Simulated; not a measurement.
# What HF and r²SCAN cost for SnSi2H3O

SnSi2H3O (SMILES [Si]O[SiH][SnH2]) has 7 atoms, and is taken here as neutral and with spin multiplicity 2. A run at the r²SCAN-D4/def2-SVP level (91 basis functions) needed 3.9 s, on 2 threads of an Intel Xeon Platinum 8259CL (Cascade Lake).

Neighbour distances: Sn–Si 2.53 Å, Si–O 1.59 to 1.64 Å, Sn–H 1.78 to 1.82 Å, Si–H 1.47 Å. Single points, run with an electronic-structure code. Settings: unrestricted. Each one ran with 2 threads of an Intel Xeon Platinum 8259CL (Cascade Lake).

| Method | Basis | Energy (hartree) | Wall time | Notes |
| --- | --- | --- | --- | --- |
| r²SCAN-D4 | def2-SVP (91 functions) | −869.99232 | 3.9 s | no search from other starts; core potential |
| HF | STO-3G (53 functions) | −6609.96609 | 5.4 s |  |

No cost ratio is given, since the runs differ in settings.

The r²SCAN-D4/def2-SVP run was launched with `dft run input.yaml --threads 2 --pin off --max-ram 4350MiB --events-out events.jsonl --progress --plain --runs-dir runs`.

Times are wall-clock times, each measured once on a host shared with other jobs, which makes it rough. The times of the program are those of a development build of December 2026. Unless noted, its times include a search for a lower state from other starts. The results hold for the settings shown, and need not be converged.
